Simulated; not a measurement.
What PBE and B3LYP cost for TiH2OCl4

TiH2OCl4 has 8 atoms, and is taken here as neutral and with spin multiplicity 1. A geometry optimisation at the B3LYP/def2-SVP level (127 basis functions) finished in 29 s, on 4 threads of an Arm Neoverse V2. Every run below took under a minute.

Neighbour distances at the start: Ti–Cl 2.16 to 2.33 Å, O–H 0.97 to 0.99 Å. No bond of normal length joins TiCl4 and H2O, which come within 2.57 Å. Geometry optimisation, run with an electronic-structure code. Settings: def2-SVP (127 functions). B3LYP took 29 s on 4 threads of an Arm Neoverse V2. Result: energy −2766.29904 hartree, dipole 3.72 D.

Neighbour distances at the start: Ti–Cl 2.16 to 2.33 Å, O–H 0.98 to 0.99 Å. No bond of normal length joins TiCl4 and H2O, which come within 2.57 Å. Geometry optimisation, run with an electronic-structure code. Settings: def2-SVP (127 functions). PBE-D4 took 18 s on 4 threads of an Arm Neoverse V1. Result: energy −2765.20552 hartree, dipole 3.25 D.

The B3LYP run was launched with:
    dft run input.yaml --threads 4 --pin off --max-ram 5120MiB --backend cpu --events-out ev --progress --plain --runs-dir out

Each time is the wall time of a single run on a shared host, where other jobs can slow it. The program was a development build of December 2026, and later builds may differ in speed. Unless noted, its times include a search for a lower state from other starts. Results belong to these settings; their convergence is not shown here.
